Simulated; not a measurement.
NiCl2: results and run times by method

NiCl2 has 3 atoms, and is taken here as neutral and with spin multiplicity 1. A run at the B3LYP-D4/def2-TZVP level (119 basis functions) needed 2.0 s, on 4 threads of an Arm Neoverse N1, building on an earlier run.

Neighbour distances: Ni–Cl 1.97 Å, Cl–Cl 2.26 Å. Single points, run with an electronic-structure code. Settings: def2-TZVP (119 functions); no search from other starts; started from an earlier run. Hardware for each run: 4 threads of an Arm Neoverse N1.

Method     Energy (hartree)  HOMO–LUMO gap (eV)  Dipole (D)  Wall time  Notes
PBE-D4     −2428.12718       0.09                4.21        1.6 s      also forces
r²SCAN-D4  −2428.63543       0.35                –           3.3 s
B3LYP-D4   −2428.77912       2.24                –           2.0 s
LC-ωPBE    −2428.22236       7.22                –           2.9 s
PBE0-D4    −2428.14909       2.76                –           1.5 s

No ratio to PBE-D4 is drawn for the higher levels, since the runs differ in settings.

The B3LYP-D4 run was launched with:
    dft run in.yaml --threads 4 --pin off --events-out ev --progress --plain --max-ram 3916MiB

Times are wall-clock times, each measured once on a shared host, where other jobs can slow it. The program was a development build of December 2026, and later builds may differ in speed. Results belong to these settings; their convergence is not shown here.
